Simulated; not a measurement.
# The cost of calculations on SnHSeO

SnHSeO (SMILES [O]1[SeH]=[Sn+]1) has 4 atoms, and is taken here with a charge of +1 and with spin multiplicity 1. A run at the CCSD(T)/def2-TZVPP level (143 basis functions) finished in 72 s, on 2 threads of an Intel Xeon at 2.5 GHz (Skylake/Cascade Lake).

Neighbour distances: Sn–Se 2.71 Å, Sn–O 2.00 Å, Se–O 1.81 Å, Se–H 1.48 Å. Single points, computed with an electronic-structure code. Settings: core potential. Each run used 2 threads of an Intel Xeon at 2.5 GHz (Skylake/Cascade Lake).
- PBE0 (def2-TZVPD, 162 functions; also forces): 16 s; energy −2691.09827 hartree, HOMO–LUMO gap 4.52 eV
- CCSD(T) (def2-TZVPP, 143 functions; 14 frozen orbitals): 72 s; energy −2689.25003 hartree, correlation energy −0.82670 hartree

No ratio is drawn from the two times, since the runs differ in settings.

Another geometry was used too. Neighbour distances: Sn–Se 2.66 Å, Sn–O 2.05 Å, Se–O 1.82 Å, Se–H 1.48 Å. Single point, run with an electronic-structure code. Settings: def2-SVP (77 functions); no search from other starts; core potential. r²SCAN-D4 took 3.9 s on 2 threads of an Intel Xeon at 2.5 GHz (Skylake/Cascade Lake). Result: energy −2691.09033 hartree.

The CCSD(T)/def2-TZVPP run was launched with `dft run input.yaml --threads 2 --pin off --max-ram 4350MiB --events-out events.jsonl --progress --plain --runs-dir runs`.

Times are wall-clock times, each measured once on a shared host, where other jobs can slow it. The times of the program are those of a development build of December 2026. Unless noted, its times include a search for a lower state from other starts. The results hold for the settings shown, and need not be converged.
